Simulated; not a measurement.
# The cost of calculations on C3H4F2O2S

C3H4F2O2S (SMILES CS(=O)(=O)C(F)=CF) has 12 atoms, and is taken here as neutral and with spin multiplicity 1. A run at the r²SCAN-D4/def2-SVP level (136 basis functions) finished in 2.0 s, on 4 threads of an Arm Neoverse V1.

Neighbour distances include: S–O 1.43 Å, C–S 1.81 to 1.84 Å, C–F 1.33 Å, C–C 1.32 Å. Single points, run with an electronic-structure code. Each one ran with 4 threads of an Arm Neoverse V1.

| Method | Basis | Energy (hartree) | Wall time | Notes |
| --- | --- | --- | --- | --- |
| r²SCAN-D4 | def2-SVP (136 functions) | −864.19408 | 2.0 s | no search from other starts |
| HF | STO-3G (48 functions) | −851.01668 | 0.20 s |  |

No cost ratio is given, since the runs differ in settings.

The r²SCAN-D4/def2-SVP run was launched with `dft run input.yaml --threads 4 --pin off --max-ram 7830MiB --events-out events.jsonl --progress --plain --runs-dir runs`.

Each time is the wall time of a single run on a host shared with other jobs, which makes it rough. The times of the program are those of a development build of December 2026. Unless noted, its times include a search for a lower state from other starts. The results hold for the settings shown, and need not be converged.
